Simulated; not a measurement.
# The cost of calculations on C4H4F3N

C4H4F3N (SMILES NC#CCC(F)(F)F) has 12 atoms, and is taken here as neutral and with spin multiplicity 1. A run at the CCSD(T)/def2-SVP level (132 basis functions) finished in 57 s, on 2 threads of an Arm Neoverse V2.

Neighbour distances include: C–F 1.34 to 1.35 Å, C–N 1.35 Å, C–C 1.21 to 1.52 Å, N–H 1.02 Å. Single points, computed with an electronic-structure code. Each run used 2 threads of an Arm Neoverse V2.

| Method | Basis | Energy (hartree) | Correlation energy (hartree) | Wall time | Notes |
| --- | --- | --- | --- | --- | --- |
| MP2 | def2-TZVPP (304 functions) | −508.30391 | −1.57326 | 13 s | 8 frozen orbitals |
| CCSD(T) | def2-SVP (132 functions) | −507.42338 | −1.30234 | 57 s | 8 frozen orbitals |

No ratio is drawn from the two times, since the runs differ in settings.

Another geometry was used too. Neighbour distances include: C–F 1.34 to 1.35 Å, C–N 1.34 Å, C–C 1.20 to 1.52 Å, N–H 1.01 Å. Single point, run with an electronic-structure code. Settings: def2-SVP (132 functions); no search from other starts. r²SCAN-D4 took 3.3 s on 2 threads of an Arm Neoverse V2. Result: energy −508.42675 hartree, HOMO–LUMO gap 6.15 eV.

The CCSD(T)/def2-SVP run was launched with `dft run input.yaml --threads 2 --pin off --max-ram 5220MiB --events-out events.jsonl --progress --plain --runs-dir runs`.

Each time is the wall time of a single run on a host shared with other jobs, which makes it rough. The times of the program are those of a development build of December 2026. Unless noted, its times include a search for a lower state from other starts. The results hold for the settings shown, and need not be converged.
